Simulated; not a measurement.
# BSiN2H7 at 5 levels of theory: results, times and hardware

BSiN2H7 has 11 atoms, and is taken here as neutral and with spin multiplicity 1. A run at the CCSD(T)/def2-SVP level (95 basis functions) finished in 4.8 s, on 2 threads of an Arm Neoverse V2.

Neighbour distances at the start: B–Si 1.96 Å, B–N 1.46 to 1.50 Å, Si–H 1.39 to 1.51 Å, N–H 1.01 to 1.10 Å. Geometry optimisations, run with an electronic-structure code.
- BLYP-D4 (6-31G, 54 functions): 59 s on 1 thread of an Arm Neoverse N1; energy −427.99716 hartree, dipole 2.92 D
- PBE0 (def2-SVP, 95 functions; unrestricted): 35 s on 2 threads of an Arm Neoverse V2; energy −427.65086 hartree, dipole 2.76 D

No ratio is drawn from the two times, since the runs differ in hardware and settings.

Another geometry was used too. Neighbour distances: B–Si 2.03 Å, B–N 1.41 Å, Si–H 1.50 Å, N–H 1.01 Å. Single points, run with an electronic-structure code. Each run used 2 threads of an Arm Neoverse V2.
- MP2 (def2-TZVPP, 233 functions; 8 frozen orbitals): 4.2 s; energy −427.39628 hartree, correlation energy −0.65949 hartree
- CCSD(T) (def2-SVP, 95 functions; 8 frozen orbitals): 4.8 s; energy −427.07320 hartree, correlation energy −0.59823 hartree

No cost ratio is given, since the runs differ in settings.

Another geometry was used too. Neighbour distances: B–Si 1.96 Å, B–N 1.41 Å, Si–H 1.48 Å, N–H 1.00 to 1.01 Å. Single point, computed with an electronic-structure code. Settings: def2-SVP (95 functions); no search from other starts. r²SCAN-D4 took 1.8 s on 2 threads of an Arm Neoverse V2. Result: energy −427.82636 hartree, HOMO–LUMO gap 5.82 eV.

The CCSD(T)/def2-SVP run was launched with `dft run input.yaml --threads 2 --pin off --max-ram 4350MiB --events-out events.jsonl --progress --plain --runs-dir runs`.

Each time is the wall time of a single run on a shared host, where other jobs can slow it. The program was a development build of December 2026, and later builds may differ in speed. Unless noted, its times include a search for a lower state from other starts. The results hold for the settings shown, and need not be converged.
